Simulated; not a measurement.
# C8H18W at 3 levels of theory: results, times and hardware

C8H18W has 27 atoms, and is taken here with a charge of −1 and with spin multiplicity 2. A run at the PBE0-D4/def2-TZVP level (396 basis functions) took 2.8 min, on 4 threads of an Arm Neoverse V2. Every run below took under ten minutes.

Neighbour distances: W–C 1.77 to 2.12 Å, C–C 1.49 to 1.55 Å, C–H 1.11 to 1.12 Å. Single points, computed with an electronic-structure code. Settings: def2-TZVP (396 functions); unrestricted; no search from other starts; core potential. Hardware for each run: 4 threads of an Arm Neoverse V2.

| Method | Energy (hartree) | Wall time | Notes |
| --- | --- | --- | --- |
| PBE-D4 | −382.46545 | 39 s | started from an earlier run |
| PBE0-D4 | −382.45791 | 2.8 min |  |
| r²SCANh-D4 | −382.65298 | 5.1 min | started from an earlier run |

No ratio to PBE-D4 is drawn for PBE0-D4 or r²SCANh-D4, because of different settings or a start from an earlier run. The highest filled level lies above zero in at least one run, where the extra charge is then held only by the finite basis.

The PBE0-D4 run was launched with `dft run in.yaml --threads 4 --pin off --events-out ev --progress --plain --max-ram 6963MiB`.

Times are wall-clock times, each measured once on a host shared with other jobs, which makes it rough. The times of the program are those of a development build of December 2026. Results belong to these settings; their convergence is not shown here.
